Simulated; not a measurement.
# Pd3: results and run times by method

Pd3 has 3 atoms, and is taken here as neutral and with spin multiplicity 5, which need not be its ground state. A run at the RPA@PBE/def2-TZVP level (120 basis functions) needed 35 s, on 4 threads of an Arm Neoverse V1, building on an earlier run. Every run below took under five minutes.

Neighbour distances: Pd–Pd 2.51 to 2.54 Å. Single points, computed with an electronic-structure code. Settings: unrestricted. Each one ran with 4 threads of an Arm Neoverse V1.

| Method | Basis | Energy (hartree) | Correlation energy (hartree) | Wall time | Notes |
| --- | --- | --- | --- | --- | --- |
| PBE-D4 | def2-TZVP (120 functions) | −383.72688 | – | 81 s | no search from other starts; core potential; started from an earlier run |
| revPBE-D4 | def2-TZVP (120 functions) | −383.85522 | – | 68 s | no search from other starts; core potential; started from an earlier run |
| r²SCAN-D4 | def2-TZVP (120 functions) | −383.78605 | – | 1.7 min | no search from other starts; core potential; started from an earlier run |
| HF | STO-3G (81 functions) | −14668.09149 | – | 13 s | no search from other starts |
| PBE0-D4 | def2-TZVP (120 functions) | −383.60819 | – | 37 s | core potential; started from an earlier run |
| r²SCANh-D4 | def2-TZVP (120 functions) | −383.71804 | – | 25 s | no search from other starts; core potential; started from an earlier run |
| B2PLYP | def2-TZVP (120 functions) | −383.18670 | – | 58 s | no frozen orbitals; no search from other starts; core potential; started from an earlier run |
| RPA@PBE | def2-TZVP (120 functions) | −382.89922 | −2.03748 | 35 s | no frozen orbitals; no search from other starts; core potential; started from an earlier run |

No ratio to PBE-D4/def2-TZVP is drawn for the higher levels, because of different settings or a start from an earlier run. ⟨S²⟩ of the unrestricted determinant reaches 8.35, against 6.00 for a pure spin state.

The RPA@PBE/def2-TZVP run was launched with `dft run in.yaml --threads 4 --pin off --events-out ev --progress --plain --max-ram 3916MiB`.

Times are wall-clock times, each measured once on a shared host, where other jobs can slow it. The program was a development build of December 2026, and later builds may differ in speed. Unless noted, its times include a search for a lower state from other starts. The results hold for the settings shown, and need not be converged.
